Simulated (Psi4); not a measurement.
HSO2Cl at 8 levels of theory: results, times and hardware

HSO2Cl (SMILES O=[SH](=O)Cl) has 5 atoms, and is taken here as neutral and with spin multiplicity 1. A run at the B2PLYP-D4/pcseg-3 level (281 basis functions) finished in 12 s in Psi4, on 1 thread of an Intel Xeon 6975P-C (Granite Rapids). Every run below took under a minute.

Neighbour distances: S–Cl 2.04 Å, S–O 1.42 Å, S–H 1.40 Å. Single points, run with Psi4 1.11.

Method     Basis                      Energy (hartree)  Correlation energy (hartree)  HOMO–LUMO gap (eV)  Dipole (D)  Wall time  Hardware                                             Notes
BLYP       6-311+G** (110 functions)  −1009.41007       –                             4.79                2.50        8.4 s      1 thread, AMD EPYC 9R45 (Zen 5)
TPSS       6-311+G** (110 functions)  −1009.48807       –                             5.12                2.49        21 s       1 thread, AMD EPYC 9R45 (Zen 5)
r²SCAN     6-311+G** (110 functions)  −1009.30191       –                             5.42                2.57        22 s       1 thread, AMD EPYC 9R45 (Zen 5)                      also forces
HF         def2-SVP (69 functions)    −1006.81666       –                             15.24               3.24        4.8 s      1 thread, Intel Xeon Platinum 8259CL (Cascade Lake)  also forces
mPW1PW91   cc-pwCVTZ (218 functions)  −1009.51875       –                             7.60                2.50        26 s       1 thread, Intel Xeon Platinum 8259CL (Cascade Lake)  density fitting; also forces
B2PLYP-D4  pcseg-3 (281 functions)    −1009.21335       –                             –                   –           12 s       1 thread, Intel Xeon 6975P-C (Granite Rapids)        12 frozen orbitals; density fitting; density fitting for correlation
MP2        def2-SVP (69 functions)    −1007.47017       −0.65351                      –                   –           3.9 s      1 thread, Intel Xeon Platinum 8259CL (Cascade Lake)  12 frozen orbitals
CCSD(T)    6-31G (46 functions)       −1007.21263       −0.39929                      –                   –           8.1 s      1 thread, Intel Xeon Platinum 8259CL (Cascade Lake)  12 frozen orbitals

With matching settings and hardware, TPSS/6-311+G** took about 2.5 times as long as BLYP/6-311+G**. No ratio to BLYP/6-311+G** is drawn for the other higher levels, since the runs differ in hardware or settings. A busy host probably lengthened the run of CCSD(T)/6-31G.

The B2PLYP-D4/pcseg-3 run was launched with:
    psi4 --qcschema input.json -n 1 --memory 1600MB

Each time is the wall time of a single run on a host shared with other jobs, which makes it rough. Results belong to these settings; their convergence is not shown here.
